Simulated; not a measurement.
# C5H8S2: results and run times by method

C5H8S2 (SMILES CC(=S)C1CCS1) has 15 atoms, and is taken here as neutral and with spin multiplicity 1. A run at the r²SCAN-D4/def2-SVP level (146 basis functions) took 2.3 s, on 4 threads of an Arm Neoverse V2. Every run below took under ten seconds.

Neighbour distances: C–S 1.63 to 1.86 Å, C–C 1.48 to 1.53 Å, C–H 1.09 Å. Single points, run with an electronic-structure code. Hardware for each run: 4 threads of an Arm Neoverse V2.
- r²SCAN-D4 (def2-SVP, 146 functions; no search from other starts): 2.3 s; energy −991.13194 hartree
- HF (STO-3G, 51 functions): 0.20 s; energy −977.99610 hartree

No cost ratio is given, since the runs differ in settings.

The r²SCAN-D4/def2-SVP run was launched with `dft run input.yaml --threads 4 --pin off --max-ram 7830MiB --events-out events.jsonl --progress --plain --runs-dir runs`.

Times are wall-clock times, each measured once on a shared host, where other jobs can slow it. The times of the program are those of a development build of December 2026. Unless noted, its times include a search for a lower state from other starts. Results belong to these settings; their convergence is not shown here.
